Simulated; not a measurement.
# What PBE and CCSD(T) cost for Be2Te3

Be2Te3 has 5 atoms, and is taken here with a charge of −1 and with spin multiplicity 2. A run at the CCSD(T)/def2-SVPD level (129 basis functions) finished in 2.2 min, on 4 threads of an Arm Neoverse V2, building on an earlier run. Every run below took under five minutes.

Neighbour distances: Be–Te 2.21 to 2.46 Å, Be–Be 2.23 Å. Single points, run with an electronic-structure code. Settings: unrestricted; no search from other starts. Hardware for each run: 4 threads of an Arm Neoverse V2.

| Method | Basis | Energy (hartree) | Correlation energy (hartree) | Wall time | Notes |
| --- | --- | --- | --- | --- | --- |
| PBE-D4 | def2-TZVPD (221 functions) | −833.75087 | – | 4.8 s | core potential; started from an earlier run |
| r²SCAN-D4 | def2-TZVPD (221 functions) | −834.12678 | – | 13 s | core potential; started from an earlier run |
| HF | STO-3G (91 functions) | −19670.52250 | – | 2.2 s |  |
| HSE06-D4 | def2-TZVPD (221 functions) | −833.81094 | – | 12 s | core potential; started from an earlier run |
| PBE0-D4 | def2-TZVPD (221 functions) | −833.81847 | – | 12 s | core potential; started from an earlier run |
| PBE-QIDH | def2-TZVPD (221 functions) | −833.33049 | – | 46 s | 12 frozen orbitals; core potential; started from an earlier run; also forces |
| MP2 | def2-TZVPD (221 functions) | −832.04797 | −1.51031 | 8.5 s | 12 frozen orbitals; core potential; started from an earlier run |
| RPA@PBE | def2-TZVPD (221 functions) | −832.46265 | −1.98020 | 13 s | 12 frozen orbitals; core potential; started from an earlier run |
| CCSD(T) | def2-SVPD (129 functions) | −830.93627 | −0.45660 | 2.2 min | 12 frozen orbitals; core potential; started from an earlier run |

No ratio to PBE-D4/def2-TZVPD is drawn for the higher levels, because of different settings or a start from an earlier run.

The CCSD(T)/def2-SVPD run was launched with `dft run in.yaml --threads 4 --pin off --events-out ev --progress --plain --max-ram 4787MiB`.

Times are wall-clock times, each measured once on a host shared with other jobs, which makes it rough. The program was a development build of December 2026, and later builds may differ in speed. Results belong to these settings; their convergence is not shown here.
